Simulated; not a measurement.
# InAlSiNH4 at 2 levels of theory: results, times and hardware

InAlSiNH4 has 8 atoms, and is taken here with a charge of +1 and with spin multiplicity 1. A run at the r²SCAN-D4/def2-SVP level (96 basis functions) took 2.0 s, on 1 thread of an Intel Xeon 6975P-C (Granite Rapids). Every run below took under ten seconds.

Neighbour distances include: In–Al 3.25 Å, Al–Si 2.43 Å, Si–N 1.74 Å, Al–N 1.83 Å. Single points, run with an electronic-structure code. Each one ran with 1 thread of an Intel Xeon 6975P-C (Granite Rapids).
- r²SCAN-D4 (def2-SVP, 96 functions; no search from other starts; core potential): 2.0 s; energy −778.76855 hartree, HOMO–LUMO gap 3.35 eV
- HF (STO-3G, 54 functions): 0.80 s; energy −6263.38179 hartree

No ratio is drawn from the two times, since the runs differ in settings.

The r²SCAN-D4/def2-SVP run was launched with `dft run input.yaml --threads 1 --pin off --max-ram 2610MiB --events-out events.jsonl --progress --plain --runs-dir runs`.

Each time is the wall time of a single run on a shared host, where other jobs can slow it. The times of the program are those of a development build of December 2026. Unless noted, its times include a search for a lower state from other starts. Results belong to these settings; their convergence is not shown here.
